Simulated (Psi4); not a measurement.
# Timings for C3H6O2: PBE, CCSD and more

C3H6O2 (SMILES CCC(=O)O) has 11 atoms, and is taken here as neutral and with spin multiplicity 3, which need not be its ground state. A run at the CCSD/6-31G* level (82 basis functions) finished in 2.0 min in Psi4, on 1 thread of an Intel Xeon Platinum 8488C (Sapphire Rapids). Every run below took under five minutes.

Neighbour distances: C–O 1.20 to 1.35 Å, C–C 1.50 to 1.51 Å, O–H 0.97 Å, C–H 1.09 Å. Single points, computed with Psi4 1.11. Settings: 6-31G* (82 functions); unrestricted.

| Method | Energy (hartree) | Correlation energy (hartree) | Dipole (D) | Wall time | Hardware | Notes |
| --- | --- | --- | --- | --- | --- | --- |
| PBE | −267.86938 | – | 0.42 | 31 s | 1 thread, Intel Xeon 6975P-C (Granite Rapids) | also forces |
| r²SCAN | −268.04309 | – | 0.35 | 64 s | 1 thread, Intel Xeon 6975P-C (Granite Rapids) |  |
| HF | −266.67090 | – | 0.52 | 5.7 s | 1 thread, Intel Xeon Platinum 8488C (Sapphire Rapids) |  |
| B3LYP | −268.18903 | – | 0.35 | 54 s | 1 thread, Intel Xeon Platinum 8488C (Sapphire Rapids) |  |
| HSE06 | −267.91423 | – | 0.35 | 62 s | 1 thread, Intel Xeon 6975P-C (Granite Rapids) | also forces |
| PBE0 | −267.89101 | – | 0.35 | 68 s | 1 thread, Intel Xeon Platinum 8488C (Sapphire Rapids) | also forces |
| DSD-PBEP86 | −267.61756 | – | – | 25 s | 1 thread, Intel Xeon 6975P-C (Granite Rapids) | 5 frozen orbitals; density fitting for correlation |
| MP2 | −267.34317 | −0.67226 | – | 8.1 s | 1 thread, Intel Xeon Platinum 8488C (Sapphire Rapids) | 5 frozen orbitals |
| MP3 | −267.38237 | −0.71147 | – | 9.3 s | 1 thread, Intel Xeon 6975P-C (Granite Rapids) | 5 frozen orbitals |
| CCSD | −267.39737 | −0.72646 | – | 2.0 min | 1 thread, Intel Xeon Platinum 8488C (Sapphire Rapids) | 5 frozen orbitals |

With matching settings and hardware, CCSD took about 14 times as long as MP2. No ratio to MP2 is drawn for MP3, since the runs differ in hardware. MP2 gives 93 % of the correlation energy of CCSD.

The CCSD run was launched with `psi4 --qcschema job.json -n 1 --memory 2200MB`.

Times are wall-clock times, each measured once on a host shared with other jobs, which makes it rough. Results belong to these settings; their convergence is not shown here.
